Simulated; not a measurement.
# PbS3: results and run times by method

PbS3 has 4 atoms, and is taken here with a charge of −1 and with spin multiplicity 4, which need not be its ground state. A run at the CCSD(T)/def2-SVPD level (113 basis functions) needed 40 s, on 4 threads of an Arm Neoverse V2, building on an earlier run.

Neighbour distances: Pb–S 2.63 to 2.79 Å, S–S 2.01 Å. Single points, run with an electronic-structure code. Settings: unrestricted; no search from other starts; core potential; started from an earlier run. Hardware for each run: 4 threads of an Arm Neoverse V2.

| Method | Basis | Energy (hartree) | Correlation energy (hartree) | Wall time | Notes |
| --- | --- | --- | --- | --- | --- |
| PBE-D4 | def2-TZVPD (194 functions) | −1387.11109 | – | 4.4 s |  |
| r²SCAN-D4 | def2-TZVPD (194 functions) | −1387.58613 | – | 22 s |  |
| B3LYP-D4 | def2-TZVPD (194 functions) | −1387.70206 | – | 15 s |  |
| LC-ωPBE | def2-TZVPD (194 functions) | −1387.22743 | – | 12 s |  |
| PBE0-D4 | def2-TZVPD (194 functions) | −1387.15679 | – | 15 s |  |
| MP2 | def2-TZVPD (194 functions) | −1385.40849 | −0.85907 | 6.5 s | 19 frozen orbitals |
| CCSD(T) | def2-SVPD (113 functions) | −1384.68203 | −0.53592 | 40 s | 19 frozen orbitals |

No ratio to PBE-D4/def2-TZVPD is drawn for the higher levels, because of different settings or a start from an earlier run. The highest filled level lies above zero in at least one run, where the extra charge is then held only by the finite basis.

The CCSD(T)/def2-SVPD run was launched with `dft run in.yaml --threads 4 --pin off --events-out ev --progress --plain --max-ram 4787MiB`.

Each time is the wall time of a single run on a host shared with other jobs, which makes it rough. The program was a development build of December 2026, and later builds may differ in speed. Results belong to these settings; their convergence is not shown here.
